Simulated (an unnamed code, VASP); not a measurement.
# Sr2Pd2In: results and run times by method

The system is a crystal of composition Sr2Pd2In.

Starting cell: 10 atoms, space group C2/c, edges of 6.050, 6.050 and 8.306 Å, angles of 101.8°, 101.8° and 59.8°, 25.54 Å³ per atom. Relaxations of cell and atoms, computed with the unnamed code. Settings: no spin polarisation.
- PBE (plane waves to 420 eV with PAW; 6×6×4 mesh): 2.7 min on 1 thread of an Intel Xeon 6975P-C (Granite Rapids); relaxed volume 26.32 Å³/atom, no gap
- r²SCAN (plane waves to 500 eV with PAW (an earlier set); 5×5×3 mesh): 46 s on 4 threads of an AMD EPYC 9R14 (Zen 4); relaxed volume 25.75 Å³/atom, no gap

No ratio is drawn from the two times, since the runs differ in hardware and settings.

Another cell: 10 atoms, space group C2/c, edges of 5.983, 5.998 and 8.235 Å, angles of 78.2°, 90° and 119.9°, 24.88 Å³ per atom. Single point with forces, stress and fields on a grid, computed with VASP 6.6.1. Settings: plane waves to 400 eV with PAW (In_d, Pd, Sr_sv); a 2×2×2 k mesh; no spin polarisation; HSE06 (PRECFOCK = Fast) with 4 MPI ranks on an Intel Xeon Platinum 8559C (Emerald Rapids). Result: no gap, pressure 3.0 GPa, largest force 0.341 eV/Å.

Each step of the HSE06 run was launched with `mpirun -np 4 vasp_std > vasp.out`.

Times are wall-clock times, each measured once on a shared host, where other jobs can slow it. The times of the unnamed code are those of a development build of December 2026. The 2×2×2 mesh is coarse. The results hold for the settings shown, and need not be converged.
